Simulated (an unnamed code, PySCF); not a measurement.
# The cost of calculations on C6H8

C6H8 (SMILES C1=CC2CC2C1) has 14 atoms, and is taken here as neutral and with spin multiplicity 1. A run at the CCSD(T)/def2-TZVPP level (298 basis functions) needed 24 min in the unnamed code, on 4 threads of an Arm Neoverse N1.

Neighbour distances: C–C 1.33 to 1.52 Å, C–H 1.08 to 1.10 Å. Single points, computed with the unnamed code. Hardware for each run: 4 threads of an Arm Neoverse N1.

| Method | Basis | Energy (hartree) | Correlation energy (hartree) | HOMO–LUMO gap (eV) | Dipole (D) | Wall time | Notes |
| --- | --- | --- | --- | --- | --- | --- | --- |
| LDA | def2-TZVPP (298 functions) | −231.30501 | – | 4.88 | – | 3.0 s |  |
| revPBE-D4 | def2-TZVPP (298 functions) | −233.45630 | – | 4.96 | – | 5.5 s |  |
| B97M-V | def2-TZVPP (298 functions) | −233.49856 | – | 5.42 | – | 24 s |  |
| r²SCAN-D4 | def2-TZVPP (298 functions) | −233.34387 | – | 5.33 | 0.34 | 12 s | also forces |
| HSE06-D4 | def2-TZVPP (298 functions) | −233.19693 | – | 6.27 | – | 7.5 s |  |
| PBE0-D4 | def2-TZVPP (298 functions) | −233.21197 | – | 7.05 | – | 6.5 s |  |
| r²SCANh-D4 | def2-TZVPP (298 functions) | −233.33600 | – | 6.12 | – | 15 s |  |
| PBE-QIDH | def2-TZVPP (298 functions) | −233.16685 | – | – | – | 15 s | 6 frozen orbitals |
| MP2 | def2-QZVPP (582 functions) | −232.94821 | −1.04410 | – | – | 73 s | 6 frozen orbitals |
| RPA@PBE | def2-TZVPP (298 functions) | −233.44075 | −1.59888 | – | – | 14 s | 6 frozen orbitals |
| CCSD(T) | def2-TZVPP (298 functions) | −232.96470 | −1.07072 | – | – | 24 min | 6 frozen orbitals |

On like hardware and at like settings, PBE-QIDH/def2-TZVPP took about 5.1 times as long as LDA/def2-TZVPP, RPA@PBE/def2-TZVPP about 4.6 times and CCSD(T)/def2-TZVPP about 480 times. No ratio to LDA/def2-TZVPP is drawn for r²SCAN-D4/def2-TZVPP or MP2/def2-QZVPP, since the runs differ in settings.

Another geometry was used too. Neighbour distances: C–C 1.33 to 1.53 Å, C–H 1.08 to 1.10 Å. Single points, run with PySCF 2.14.0. Settings: def2-TZVPD (294 functions); density fitting. Each run used 2 threads of an Arm Neoverse V2.

| Method | Energy (hartree) | HOMO–LUMO gap (eV) | Dipole (D) |
| --- | --- | --- | --- |
| PBE | −233.16496 | 4.88 | 0.35 |
| r²SCAN | −233.33836 | 5.29 | 0.34 |
| HF | −231.89156 | 11.05 | 0.29 |
| ωB97M-V | −233.37166 | 10.07 | 0.30 |

The CCSD(T)/def2-TZVPP run was launched with `dft run in.yaml --threads 4 --pin off --events-out ev --progress --plain --max-ram 10444MiB`.

Times are wall-clock times, each measured once on a shared host, where other jobs can slow it. The unnamed code was a development build of December 2026, and later builds may differ in speed. Unless noted, its times include a search for a lower state from other starts. The results hold for the settings shown, and need not be converged.
